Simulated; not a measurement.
# MoSe2: results and run times by method

The system is a crystal of composition MoSe2. A run at the HSE06 level (6 atoms, 2×2×4 k mesh) took 59 s, on 4 threads of an Arm Neoverse V1.

Cell: 6 atoms, space group P4_2/mnm, edges of 6.165, 6.165 and 3.381 Å, angles of 90°, 21.41 Å³ per atom. Single points with forces and stress, run with an electronic-structure code. Settings: no spin polarisation.

| Method | Basis | k mesh | Gap (eV) | Pressure (GPa) | Largest force (eV/Å) | Wall time | Hardware | Notes |
| --- | --- | --- | --- | --- | --- | --- | --- | --- |
| PBE | PAW, 420 eV | 4×4×8 | none | 1.4 | 0.084 | 11 s | 2 threads, AMD EPYC 7R13 (Zen 3) | also bands on a path |
| r²SCAN | PAW, 500 eV | 4×4×6 | none | 0.0 | 0.052 | 7.9 s | 4 threads, Arm Neoverse V1 |  |
| HSE06 | PAW, 420 eV | 2×2×4 | none | −2.6 | 0.032 | 59 s | 4 threads, Arm Neoverse V1 |  |

No ratio to PBE is drawn for r²SCAN or HSE06, since the runs differ in hardware and settings.

Starting cell: 6 atoms, space group P4_2/mnm, edges of 6.209, 6.209 and 3.364 Å, angles of 90°, 21.61 Å³ per atom. Relaxation of cell and atoms, run with an electronic-structure code. Further output: fields on a grid. Settings: plane waves to 500 eV with PAW; a 4×4×8 k mesh; no spin polarisation. r²SCAN took 52 s on 2 threads of an AMD EPYC 7R13 (Zen 3). Result: relaxed volume 21.41 Å³/atom, no gap.

The HSE06 run was launched with `dft run input.yaml --threads 4 --pin off --max-ram 4608MiB --backend cpu --events-out ev --progress --plain --runs-dir out`.

Times are wall-clock times, each measured once on a host shared with other jobs, which makes it rough. The times of the program are those of a development build of December 2026. The 2×2×4 mesh is coarse, and a denser one would cost more. The results hold for the settings shown, and need not be converged.
